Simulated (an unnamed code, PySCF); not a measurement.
# Timings for C3H3F5: PBE, CCSD(T) and more

C3H3F5 (SMILES FC(F)CC(F)(F)F) has 11 atoms, and is taken here as neutral and with spin multiplicity 1. A run at the CCSD(T)/def2-SVP level (127 basis functions) finished in 19 s in the unnamed code, on 4 threads of an Intel Xeon Platinum 8375C (Ice Lake).

Neighbour distances: C–F 1.33 to 1.36 Å, C–C 1.51 Å, C–H 1.09 Å. Single points, run with the unnamed code. Hardware for each run: 4 threads of an Intel Xeon Platinum 8375C (Ice Lake).

| Method | Basis | Energy (hartree) | Correlation energy (hartree) | HOMO–LUMO gap (eV) | Dipole (D) | Wall time | Notes |
| --- | --- | --- | --- | --- | --- | --- | --- |
| LDA | def2-TZVPP (290 functions) | −611.41905 | – | 8.85 | – | 1.9 s |  |
| BLYP-D4 | def2-TZVPP (290 functions) | −615.55455 | – | 8.84 | – | 4.4 s |  |
| B97M-V | def2-TZVPP (290 functions) | −615.45164 | – | 9.70 | – | 11 s |  |
| r²SCAN-D4 | def2-TZVPP (290 functions) | −615.36419 | – | 9.97 | 1.39 | 9.0 s | also forces |
| HSE06-D4 | def2-TZVPP (290 functions) | −615.00086 | – | 10.80 | – | 6.5 s |  |
| PBE0-D4 | def2-TZVPP (290 functions) | −615.02726 | – | 11.59 | – | 3.5 s |  |
| ωB97X-V | def2-TZVPP (290 functions) | −615.43429 | – | 16.01 | – | 8.5 s |  |
| PBE-QIDH | def2-TZVPP (290 functions) | −614.94530 | – | – | – | 8.5 s | 8 frozen orbitals |
| MP2 | def2-TZVPP (290 functions) | −614.55884 | −1.72508 | – | – | 5.5 s | 8 frozen orbitals |
| RPA@PBE | def2-TZVPP (290 functions) | −615.34786 | −2.61424 | – | – | 8.5 s | 8 frozen orbitals |
| CCSD(T) | def2-SVP (127 functions) | −613.45624 | −1.37836 | – | – | 19 s | 8 frozen orbitals |

With matching settings and hardware, PBE-QIDH/def2-TZVPP took about 4.5 times as long as LDA/def2-TZVPP, MP2/def2-TZVPP about 2.9 times and RPA@PBE/def2-TZVPP about 4.5 times. No ratio to LDA/def2-TZVPP is drawn for r²SCAN-D4/def2-TZVPP or CCSD(T)/def2-SVP, since the runs differ in settings.

Another geometry was used too. Neighbour distances: C–F 1.33 to 1.35 Å, C–C 1.51 Å, C–H 1.10 Å. NMR calculations, run with PySCF 2.14.0 (with in-house routines). Settings: pcSseg-1 (151 functions); density fitting. Each run used 1 thread of an Arm Neoverse N1.

| Method | Mean C shielding (ppm) | Mean H shielding (ppm) | HOMO–LUMO gap (eV) |
| --- | --- | --- | --- |
| PBE | 80.9 | 27.64 | 8.95 |
| BHandHLYP | 91.7 | 27.93 | 14.16 |

The CCSD(T)/def2-SVP run was launched with `dft run in.yaml --threads 4 --pin off --events-out ev --progress --plain --max-ram 11315MiB`.

Times are wall-clock times, each measured once on a shared host, where other jobs can slow it. The times of the unnamed code are those of a development build of December 2026. Unless noted, its times include a search for a lower state from other starts. The results hold for the settings shown, and need not be converged.
